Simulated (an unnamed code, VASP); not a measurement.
# The cost of calculations on Cd2Zn8Se10

The system is an interface cell of composition Cd2Zn8Se10. A run at the HSE06 level (20 atoms, 4×4×1 k mesh) needed 16 s in the unnamed code, on one NVIDIA GB200 GPU and 8 threads of an Arm Neoverse V2.

Cell: 20 atoms, edges of 3.977, 3.977 and 33.626 Å, angles of 90°, 90° and 120°. Single point with forces, populations and analysis of states, computed with the unnamed code. Settings: plane waves to 420 eV with PAW; a 4×4×1 k mesh; no spin polarisation. HSE06 took 16 s on one NVIDIA GB200 GPU and 8 threads of an Arm Neoverse V2. Result: gap 1.76 eV, largest force 0.056 eV/Å.

The cell is the same as above. Single point with forces, stress and fields on a grid, run with VASP 6.6.1. Settings: plane waves to 400 eV with PAW (Cd, Se, Zn); a 6×6×1 k mesh; no spin polarisation; PBEsol with 1 MPI rank on a virtual AMD Turin. Result: gap 0.63 eV, largest force 0.037 eV/Å.

A busy host probably lengthened the run of PBEsol.

The HSE06 run was launched with `dft run in.yaml --threads 8 --pin off --max-ram 118750MiB --runs-dir r --events-out ev --progress --plain --backend cuda --devices 0, --max-vram 170GiB`.

Each time is the wall time of a single run on a host shared with other jobs, which makes it rough. Other jobs may have used the GPU too. The unnamed code was a development build of December 2026, and later builds may differ in speed. Gaps lie between the cell's highest filled and lowest empty level on the k mesh. The results hold for the settings shown, and need not be converged.
